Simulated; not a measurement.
How long does CCSD(T) take for Au2H2?

Au2H2 has 4 atoms, and is taken here as neutral and with spin multiplicity 5, which need not be its ground state. A run at the CCSD(T)/def2-TZVPP level (140 basis functions) finished in 78 s, on 4 threads of an Arm Neoverse V1, building on an earlier run. Every run below took under five minutes.

Neighbour distances: Au–Au 2.87 Å, Au–H 1.72 to 1.91 Å. Single points, run with an electronic-structure code. Settings: unrestricted; no search from other starts; core potential; started from an earlier run. Each one ran with 4 threads of an Arm Neoverse V1.

Method     Basis                       Energy (hartree)  Correlation energy (hartree)  Wall time  Notes
PBE-D4     def2-TZVP (92 functions)    −272.52311        –                             1.4 s
r²SCAN-D4  def2-TZVP (92 functions)    −272.56086        –                             3.3 s
BHLYP-D4   def2-TZVP (92 functions)    −272.15312        –                             2.7 s
ωB97M-V    def2-TZVP (92 functions)    −272.23427        –                             20 s
ωB97X-V    def2-TZVP (92 functions)    −272.34461        –                             16 s
MP2        def2-TZVP (92 functions)    −271.36078        −0.83179                      0.85 s     no frozen orbitals
RPA@PBE    def2-TZVP (92 functions)    −271.60698        −1.15332                      2.4 s      no frozen orbitals
CCSD(T)    def2-TZVPP (140 functions)  −271.72614        −1.19107                      78 s       no frozen orbitals

No ratio to PBE-D4/def2-TZVP is drawn for the higher levels, because of different settings or a start from an earlier run.

The CCSD(T)/def2-TZVPP run was launched with:
    dft run in.yaml --threads 4 --pin off --events-out ev --progress --plain --max-ram 3916MiB

Each time is the wall time of a single run on a host shared with other jobs, which makes it rough. The program was a development build of December 2026, and later builds may differ in speed. Results belong to these settings; their convergence is not shown here.
